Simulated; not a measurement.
# How long does CCSD(T) take for C2H5ClOSi?

C2H5ClOSi (SMILES CC1(Cl)O[SiH2]1) has 10 atoms, and is taken here as neutral and with spin multiplicity 1. A run at the CCSD(T)/def2-TZVPP level (247 basis functions) took 2.0 min, on 4 threads of an Arm Neoverse V1.

Neighbour distances include: C–Cl 1.78 Å, Si–O 1.68 Å, Si–C 1.82 Å, C–O 1.44 Å. Single points, computed with an electronic-structure code. Hardware for each run: 4 threads of an Arm Neoverse V1.

| Method | Basis | Energy (hartree) | Correlation energy (hartree) | HOMO–LUMO gap (eV) | Dipole (D) | Wall time | Notes |
| --- | --- | --- | --- | --- | --- | --- | --- |
| LDA | def2-TZVPP (247 functions) | −900.29345 | – | 4.32 | – | 1.2 s |  |
| revPBE-D4 | def2-TZVPP (247 functions) | −904.04399 | – | 4.40 | – | 1.9 s |  |
| B97M-V | def2-TZVPP (247 functions) | −903.99572 | – | 4.83 | – | 9.5 s |  |
| r²SCAN-D4 | def2-TZVPP (247 functions) | −904.07150 | – | 4.85 | 2.58 | 4.7 s | also forces |
| HSE06-D4 | def2-TZVPP (247 functions) | −903.74381 | – | 5.65 | – | 3.2 s |  |
| LC-ωPBE | def2-TZVPP (247 functions) | −903.89511 | – | 11.24 | – | 2.5 s |  |
| PBE0-D4 | def2-TZVPP (247 functions) | −903.76649 | – | 6.42 | – | 3.0 s |  |
| B2PLYP | def2-TZVPP (247 functions) | −903.83614 | – | – | – | 5.5 s | 13 frozen orbitals |
| MP2 | def2-QZVPP (461 functions) | −902.98743 | −0.95462 | – | – | 19 s | 13 frozen orbitals |
| RPA@PBE | def2-TZVPP (247 functions) | −903.38918 | −1.45108 | – | – | 4.8 s | 13 frozen orbitals |
| CCSD(T) | def2-TZVPP (247 functions) | −902.97143 | −0.96792 | – | – | 2.0 min | 13 frozen orbitals |

With matching settings and hardware, B2PLYP/def2-TZVPP took about 4.6 times as long as LDA/def2-TZVPP, RPA@PBE/def2-TZVPP about 4.0 times and CCSD(T)/def2-TZVPP about 100 times. No ratio to LDA/def2-TZVPP is drawn for r²SCAN-D4/def2-TZVPP or MP2/def2-QZVPP, since the runs differ in settings.

The CCSD(T)/def2-TZVPP run was launched with `dft run in.yaml --threads 4 --pin off --events-out ev --progress --plain --max-ram 10444MiB`.

Times are wall-clock times, each measured once on a host shared with other jobs, which makes it rough. The times of the program are those of a development build of December 2026. Unless noted, its times include a search for a lower state from other starts. Results belong to these settings; their convergence is not shown here.
